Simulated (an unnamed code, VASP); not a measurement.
# LuTlTe2: results and run times by method

The system is a crystal of composition LuTlTe2. A relaxation of cell and atoms at the r²SCAN+rVV10 level (4 atoms, 6×6×4 k mesh) needed 73 s in the unnamed code, on 2 threads of an Intel Xeon 6975P-C (Granite Rapids).

Starting cell: 4 atoms, space group P4/mmm, edges of 4.397, 4.397 and 6.233 Å, angles of 90°, 30.12 Å³ per atom. Relaxation of cell and atoms, computed with the unnamed code. Settings: plane waves to 500 eV with PAW; a 6×6×4 k mesh; no spin polarisation. r²SCAN+rVV10 took 73 s on 2 threads of an Intel Xeon 6975P-C (Granite Rapids). Result: relaxed volume 31.05 Å³/atom, no gap.

The cell is the same as at the start above. Single point with forces and stress, run with VASP 6.6.1. Settings: plane waves to 600 eV with PAW (Lu, Te, Tl_d); a 4×4×4 k mesh; no spin polarisation; PBEsol. Result: no gap, pressure 0.1 GPa.

The r²SCAN+rVV10 run was launched with `dft run input.yaml --threads 2 --pin off --max-ram 2211MiB --backend cpu --events-out ev --progress --plain --runs-dir out`.

Each time is the wall time of a single run on a host shared with other jobs, which makes it rough. The unnamed code was a development build of December 2026, and later builds may differ in speed. Results belong to these settings; their convergence is not shown here.
